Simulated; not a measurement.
# The cost of calculations on SnPH5Cl2

SnPH5Cl2 has 9 atoms, and is taken here as neutral and with spin multiplicity 1. A geometry optimisation at the PBE0/def2-SVP level (105 basis functions) took 49 s, on 2 threads of an Arm Neoverse V2. Every run below took under a minute.

Neighbour distances at the start include: Sn–Cl 2.35 to 2.36 Å, Sn–P 2.47 Å, Sn–H 1.71 Å, P–H 1.43 Å. No bond of normal length joins SnPH3Cl2 and H2, which come within 2.49 Å. Geometry optimisation, computed with an electronic-structure code. Settings: def2-SVP (105 functions); core potential. PBE0 took 49 s on 2 threads of an Arm Neoverse V2. Result: energy −1478.28241 hartree, dipole 2.60 D.

Neighbour distances at the start include: Sn–Cl 2.35 to 2.36 Å, Sn–P 2.47 Å, Sn–H 1.69 Å, P–H 1.41 Å. No bond of normal length joins SnPH3Cl2 and H2, which come within 2.45 Å. Geometry optimisation, run with an electronic-structure code. Settings: def2-SVP (105 functions); core potential. HF took 52 s on 2 threads of an Intel Xeon Platinum 8259CL (Cascade Lake). Result: energy −1475.65821 hartree, dipole 3.01 D.

The PBE0 run was launched with `dft run input.yaml --threads 2 --pin off --max-ram 3072MiB --backend cpu --events-out ev --progress --plain --runs-dir out`.

Times are wall-clock times, each measured once on a host shared with other jobs, which makes it rough. The times of the program are those of a development build of December 2026. Unless noted, its times include a search for a lower state from other starts. The results hold for the settings shown, and need not be converged.
